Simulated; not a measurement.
# The cost of calculations on AlSiH4O2Br

AlSiH4O2Br has 9 atoms, and is taken here as neutral and with spin multiplicity 1. A run at the CCSD(T)/def2-TZVPP level (250 basis functions) took 3.9 min, on 4 threads of an Arm Neoverse V2. Every run below took under five minutes.

Neighbour distances include: Si–Br 2.63 Å, Al–Br 2.49 Å, Al–Si 2.43 Å, Si–O 1.63 Å. Single points, run with an electronic-structure code. Each run used 4 threads of an Arm Neoverse V2.

| Method | Basis | Energy (hartree) | Correlation energy (hartree) | HOMO–LUMO gap (eV) | Dipole (D) | Wall time | Notes |
| --- | --- | --- | --- | --- | --- | --- | --- |
| BLYP-D4 | def2-TZVPP (250 functions) | −3259.17799 | – | 4.60 | – | 2.5 s |  |
| revPBE-D4 | def2-TZVPP (250 functions) | −3258.79426 | – | 4.63 | – | 2.4 s |  |
| B97M-V | def2-TZVPP (250 functions) | −3258.52436 | – | 5.00 | – | 11 s |  |
| r²SCAN-D4 | def2-TZVPP (250 functions) | −3259.02514 | – | 5.08 | 1.36 | 6.0 s | also forces |
| BHLYP-D4 | def2-TZVPP (250 functions) | −3259.09286 | – | 8.35 | – | 4.2 s |  |
| HSE06-D4 | def2-TZVPP (250 functions) | −3258.45870 | – | 5.73 | – | 4.4 s |  |
| PBE0-D4 | def2-TZVPP (250 functions) | −3258.47381 | – | 6.49 | – | 4.2 s |  |
| PBE-QIDH | def2-TZVPP (250 functions) | −3257.96527 | – | – | – | 7.5 s | 21 frozen orbitals |
| MP2 | def2-QZVPP (463 functions) | −3256.95511 | −1.32784 | – | – | 25 s | 21 frozen orbitals |
| RPA@PBE | def2-TZVPP (250 functions) | −3256.98839 | −1.50742 | – | – | 6.0 s | 21 frozen orbitals |
| CCSD(T) | def2-TZVPP (250 functions) | −3256.57301 | −1.01883 | – | – | 3.9 min | 21 frozen orbitals |

On like hardware and at like settings, PBE-QIDH/def2-TZVPP took about 3.1 times as long as BLYP-D4/def2-TZVPP, RPA@PBE/def2-TZVPP about 2.4 times and CCSD(T)/def2-TZVPP about 94 times. No ratio to BLYP-D4/def2-TZVPP is drawn for r²SCAN-D4/def2-TZVPP or MP2/def2-QZVPP, since the runs differ in settings.

The CCSD(T)/def2-TZVPP run was launched with `dft run in.yaml --threads 4 --pin off --events-out ev --progress --plain --max-ram 10444MiB`.

Times are wall-clock times, each measured once on a shared host, where other jobs can slow it. The times of the program are those of a development build of December 2026. Unless noted, its times include a search for a lower state from other starts. The results hold for the settings shown, and need not be converged.
